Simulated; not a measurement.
# What PBE and r²SCAN cost for LiGeN

The system is a crystal of composition LiGeN. A run at the r²SCAN level (3 atoms, 12×12×6 k mesh) finished in 11 s, on 1 thread of an Intel Xeon Platinum 8259CL (Cascade Lake). Every run below took under a minute.

Cell: 3 atoms, space group P3m1, edges of 3.013, 3.013 and 4.733 Å, angles of 90°, 90° and 120°, 12.40 Å³ per atom. Single points, run with an electronic-structure code. Settings: a 12×12×6 k mesh; no spin polarisation. Hardware for each run: 1 thread of an Intel Xeon Platinum 8259CL (Cascade Lake).
- PBE (plane waves to 420 eV with PAW; started from an earlier run; also bands on a path): 9.7 s; gap 1.28 eV
- r²SCAN (plane waves to 500 eV with PAW; also forces and stress): 11 s; gap 1.59 eV, pressure −3.1 GPa, largest force 0.460 eV/Å

No ratio is drawn from the two times, since the runs differ in settings.

The r²SCAN run was launched with `dft run input.yaml --threads 1 --pin off --max-ram 2560MiB --backend cpu --events-out ev --progress --plain --runs-dir out`.

Each time is the wall time of a single run on a host shared with other jobs, which makes it rough. The times of the program are those of a development build of December 2026. Gaps are read on the k mesh, which can miss the band edges. The results hold for the settings shown, and need not be converged.
